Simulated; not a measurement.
# The cost of calculations on C2H3F2GaSi

C2H3F2GaSi (SMILES C#C[Si](F)(F)[GaH2]) has 9 atoms, and is taken here as neutral and with spin multiplicity 1. A run at the CCSD(T)/def2-TZVPP level (256 basis functions) finished in 2.6 min, on 4 threads of an Intel Xeon Platinum 8488C (Sapphire Rapids). Every run below took under five minutes.

Neighbour distances include: Ga–Si 2.42 Å, Si–F 1.59 Å, Si–C 1.82 Å, C–C 1.21 Å. Single points, computed with an electronic-structure code. Hardware for each run: 4 threads of an Intel Xeon Platinum 8488C (Sapphire Rapids).

| Method | Basis | Energy (hartree) | Correlation energy (hartree) | HOMO–LUMO gap (eV) | Dipole (D) | Wall time | Notes |
| --- | --- | --- | --- | --- | --- | --- | --- |
| LDA | def2-TZVPP (256 functions) | −2486.06166 | – | 3.32 | – | 1.1 s |  |
| BLYP-D4 | def2-TZVPP (256 functions) | −2492.28635 | – | 3.42 | – | 1.6 s |  |
| B97M-V | def2-TZVPP (256 functions) | −2491.73309 | – | 3.82 | – | 6.0 s |  |
| r²SCAN-D4 | def2-TZVPP (256 functions) | −2492.07789 | – | 3.93 | 2.15 | 3.3 s | also forces |
| CAM-B3LYP-D4 | def2-TZVPP (256 functions) | −2492.28835 | – | 7.64 | – | 3.3 s |  |
| HSE06-D4 | def2-TZVPP (256 functions) | −2491.56186 | – | 4.65 | – | 3.0 s |  |
| PBE0-D4 | def2-TZVPP (256 functions) | −2491.58172 | – | 5.41 | – | 2.6 s |  |
| B2PLYP | def2-TZVPP (256 functions) | −2491.59012 | – | – | – | 5.5 s | 18 frozen orbitals |
| MP2 | def2-QZVPP (477 functions) | −2490.26673 | −1.45565 | – | – | 20 s | 18 frozen orbitals |
| RPA@PBE | def2-TZVPP (256 functions) | −2490.41743 | −1.75935 | – | – | 4.1 s | 18 frozen orbitals |
| CCSD(T) | def2-TZVPP (256 functions) | −2489.94224 | −1.19391 | – | – | 2.6 min | 18 frozen orbitals |

On like hardware and at like settings, B2PLYP/def2-TZVPP took about 5.0 times as long as LDA/def2-TZVPP, RPA@PBE/def2-TZVPP about 3.7 times and CCSD(T)/def2-TZVPP about 140 times. No ratio to LDA/def2-TZVPP is drawn for r²SCAN-D4/def2-TZVPP or MP2/def2-QZVPP, since the runs differ in settings.

The CCSD(T)/def2-TZVPP run was launched with `dft run in.yaml --threads 4 --pin off --events-out ev --progress --plain --max-ram 10444MiB`.

Each time is the wall time of a single run on a host shared with other jobs, which makes it rough. The times of the program are those of a development build of December 2026. Unless noted, its times include a search for a lower state from other starts. Results belong to these settings; their convergence is not shown here.
